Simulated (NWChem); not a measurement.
# How long does B3LYP take for C3H2FO?

C3H2FO (SMILES C=C(F)[C]=O) has 7 atoms, and is taken here as neutral and with spin multiplicity 2. A run at the B3LYP/6-31G* level (79 basis functions) needed 53 s in NWChem, on 1 thread of an Intel Xeon Platinum 8488C (Sapphire Rapids). Every run below took under a minute.

Neighbour distances: C–F 1.36 Å, C–O 1.17 Å, C–C 1.35 to 1.38 Å, C–H 1.07 Å. Single points with forces, computed with NWChem 7.3.0. Settings: unrestricted. Hardware for each run: 1 thread of an Intel Xeon Platinum 8488C (Sapphire Rapids).
- HF (3-21G, 49 functions): 3.9 s; energy −287.37942 hartree, dipole 2.00 D
- B3LYP (6-31G*, 79 functions; Cartesian functions): 53 s; energy −290.47274 hartree, dipole 0.98 D

No cost ratio is given, since the runs differ in settings. ⟨S²⟩ of the unrestricted determinant reaches 0.91, against 0.75 for a pure spin state.

The B3LYP/6-31G* run was launched with `nwchem run.nw > run.out`.

Times are wall-clock times, each measured once on a shared host, where other jobs can slow it. Results belong to these settings; their convergence is not shown here.
